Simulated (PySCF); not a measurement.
# C5H6BrF at 2 levels of theory: results, times and hardware

C5H6BrF (SMILES C=C(Br)C(=C)CF) has 13 atoms, and is taken here as neutral and with spin multiplicity 1. A TDDFT calculation at the PBE0/def2-SVPD level (212 basis functions) took 29 s in PySCF, on 1 thread of an Arm Neoverse V2. Every run below took under a minute.

Neighbour distances: C–Br 1.92 Å, C–F 1.38 Å, C–C 1.33 to 1.51 Å, C–H 1.08 to 1.10 Å. TDDFT calculations with polarisability, computed with PySCF 2.14.0 (with in-house routines). Settings: def2-SVPD (212 functions); density fitting. Each run used 1 thread of an Arm Neoverse V2.
- PBE0 (6 singlets and 2 triplets): 29 s; lowest singlet excitation 5.23 eV, HOMO–LUMO gap 5.75 eV
- ωB97X (6 singlets and 2 triplets; Tamm–Dancoff; continuum solvent, cyclohexane): 30 s; lowest singlet excitation 5.88 eV, HOMO–LUMO gap 10.11 eV

No ratio is drawn from the two times, since the runs differ in settings.

Times are wall-clock times, each measured once on a shared host, where other jobs can slow it. The results hold for the settings shown, and need not be converged.
